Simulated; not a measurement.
# Timings for C2H3BOS: r²SCAN0 and B2GP-PLYP

C2H3BOS has 8 atoms, and is taken here as neutral and with spin multiplicity 3, which need not be its ground state. A run at the B2GP-PLYP/def2-TZVPP level (208 basis functions) finished in 28 s, on 2 threads of an AMD EPYC 7B13 (Zen 3). Every run below took under a minute.

Neighbour distances include: C–S 1.61 Å, C–O 1.24 Å, B–O 1.72 Å, C–C 1.45 Å. Single points with forces, run with an electronic-structure code. Settings: unrestricted. Each run used 2 threads of an AMD EPYC 7B13 (Zen 3).

| Method | Basis | Energy (hartree) | Dipole (D) | Wall time | Notes |
| --- | --- | --- | --- | --- | --- |
| r²SCAN0-D3(BJ) | pcseg-2 (196 functions) | −576.07274 | 2.94 | 23 s |  |
| B2GP-PLYP | def2-TZVPP (208 functions) | −575.86944 | – | 28 s | 9 frozen orbitals |

No cost ratio is given, since the runs differ in settings.

The B2GP-PLYP/def2-TZVPP run was launched with `dft run in.yaml --threads 2 --pin off --events-out ev --progress --plain --max-ram 4352MiB`.

Times are wall-clock times, each measured once on a host shared with other jobs, which makes it rough. The times of the program are those of a development build of December 2026. Unless noted, its times include a search for a lower state from other starts. Results belong to these settings; their convergence is not shown here.
